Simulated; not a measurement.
# C2H5FS2: results and run times by method

C2H5FS2 has 10 atoms, and is taken here with a charge of +1 and with spin multiplicity 2. A run at the revPBE0/cc-pVDZ level (103 basis functions) needed 4.7 s, on 4 threads of an AMD EPYC 7B13 (Zen 3). Every run below took under ten seconds.

Neighbour distances include: S–S 2.04 Å, C–S 1.81 Å, C–F 1.38 Å, C–C 1.50 Å. Single points with forces, run with an electronic-structure code. Settings: unrestricted. Hardware for each run: 4 threads of an AMD EPYC 7B13 (Zen 3).

| Method | Basis | Energy (hartree) | Wall time |
| --- | --- | --- | --- |
| revPBE0 | cc-pVDZ (103 functions) | −974.89998 | 4.7 s |
| r²SCAN50-D4 | 6-31G (63 functions) | −974.71373 | 7.5 s |

No ratio is drawn from the two times, since the runs differ in settings.

The revPBE0/cc-pVDZ run was launched with `dft run in.yaml --threads 4 --pin off --events-out ev --progress --plain --max-ram 10444MiB`.

Each time is the wall time of a single run on a host shared with other jobs, which makes it rough. The program was a development build of December 2026, and later builds may differ in speed. Unless noted, its times include a search for a lower state from other starts. Results belong to these settings; their convergence is not shown here.
